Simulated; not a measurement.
C4H10FN: results and run times by method

C4H10FN (SMILES CC(CN)CF) has 16 atoms, and is taken here as neutral and with spin multiplicity 1. A geometry optimisation at the PBE0/def2-SVP level (134 basis functions) needed 42 s, on 2 threads of an Arm Neoverse V1. Every run below took under a minute.

Neighbour distances at the start include: C–F 1.38 Å, C–N 1.52 Å, C–C 1.52 Å, N–H 0.93 to 0.99 Å. Geometry optimisations, run with an electronic-structure code. Settings: def2-SVP (134 functions).

Method  Energy (hartree)  Dipole (D)  Wall time  Hardware
BLYP    −312.65867        0.77        19 s       2 threads, Arm Neoverse V2
PBE0    −312.45003        0.79        42 s       2 threads, Arm Neoverse V1

No cost ratio is given, since the runs differ in hardware.

The PBE0 run was launched with:
    dft run input.yaml --threads 2 --pin off --max-ram 3072MiB --backend cpu --events-out ev --progress --plain --runs-dir out

Each time is the wall time of a single run on a shared host, where other jobs can slow it. The times of the program are those of a development build of December 2026. Unless noted, its times include a search for a lower state from other starts. Results belong to these settings; their convergence is not shown here.
